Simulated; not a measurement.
# The cost of calculations on C2H4NaO

C2H4NaO (SMILES C=C[O][NaH-]) has 8 atoms, and is taken here with a charge of −1 and with spin multiplicity 1. A run at the CCSD(T)/def2-SVPD level (113 basis functions) needed 12 s, on 2 threads of an Arm Neoverse V2. Every run below took under a minute.

Neighbour distances include: Na–O 2.10 Å, C–O 1.29 Å, C–C 1.37 Å, Na–H 2.01 Å. Single points, computed with an electronic-structure code. Hardware for each run: 2 threads of an Arm Neoverse V2.
- PBE0 (def2-TZVPD, 185 functions; also forces): 4.2 s; energy −315.93046 hartree, HOMO–LUMO gap 3.78 eV
- MP2 (def2-TZVPPD, 217 functions; 4 frozen orbitals): 3.6 s; energy −315.60540 hartree, correlation energy −0.77469 hartree
- CCSD(T) (def2-SVPD, 113 functions; 4 frozen orbitals): 12 s; energy −315.16881 hartree, correlation energy −0.56677 hartree

No ratio to PBE0/def2-TZVPD is drawn for MP2/def2-TZVPPD or CCSD(T)/def2-SVPD, since the runs differ in settings.

The CCSD(T)/def2-SVPD run was launched with `dft run input.yaml --threads 2 --pin off --max-ram 4350MiB --events-out events.jsonl --progress --plain --runs-dir runs`.

Times are wall-clock times, each measured once on a shared host, where other jobs can slow it. The program was a development build of December 2026, and later builds may differ in speed. Unless noted, its times include a search for a lower state from other starts. Results belong to these settings; their convergence is not shown here.
